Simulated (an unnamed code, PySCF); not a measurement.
# The cost of calculations on C5H9PS

C5H9PS (SMILES C=CC1CC[PH]1=S) has 16 atoms, and is taken here as neutral and with spin multiplicity 1. A run at the CCSD(T)/def2-SVP level (151 basis functions) needed 35 s in the unnamed code, on 4 threads of an Arm Neoverse V1.

Neighbour distances include: P–S 1.93 Å, C–P 1.85 to 1.87 Å, C–C 1.33 to 1.55 Å, P–H 1.43 Å. Single points, run with the unnamed code. Each one ran with 4 threads of an Arm Neoverse V1.
- MP2 (def2-TZVPP, 365 functions; 15 frozen orbitals): 13 s; energy −934.08547 hartree, correlation energy −1.16069 hartree
- CCSD(T) (def2-SVP, 151 functions; 15 frozen orbitals): 35 s; energy −933.48665 hartree, correlation energy −1.04376 hartree

No ratio is drawn from the two times, since the runs differ in settings.

Another geometry was used too. Neighbour distances include: P–S 1.93 Å, C–P 1.86 to 1.87 Å, C–C 1.32 to 1.55 Å, P–H 1.40 Å. NMR calculation with field gradients and fields on a grid, run with PySCF 2.14.0 (with in-house routines). Settings: pcSseg-1 (178 functions); density fitting; PBE0. Result: mean C shielding 108.4 ppm, mean H shielding 27.63 ppm, HOMO–LUMO gap 6.49 eV.

Neighbour distances include: P–S 1.93 Å, C–P 1.86 to 1.87 Å, C–C 1.32 to 1.55 Å, P–H 1.40 Å. Single point, run with the unnamed code. Settings: def2-SVP (151 functions); no search from other starts. r²SCAN-D4 took 2.6 s on 4 threads of an Arm Neoverse V1. Result: energy −934.92168 hartree.

The CCSD(T)/def2-SVP run was launched with `dft run input.yaml --threads 4 --pin off --max-ram 7830MiB --events-out events.jsonl --progress --plain --runs-dir runs`.

Each time is the wall time of a single run on a host shared with other jobs, which makes it rough. The times of the unnamed code are those of a development build of December 2026. Unless noted, its times include a search for a lower state from other starts. Results belong to these settings; their convergence is not shown here.
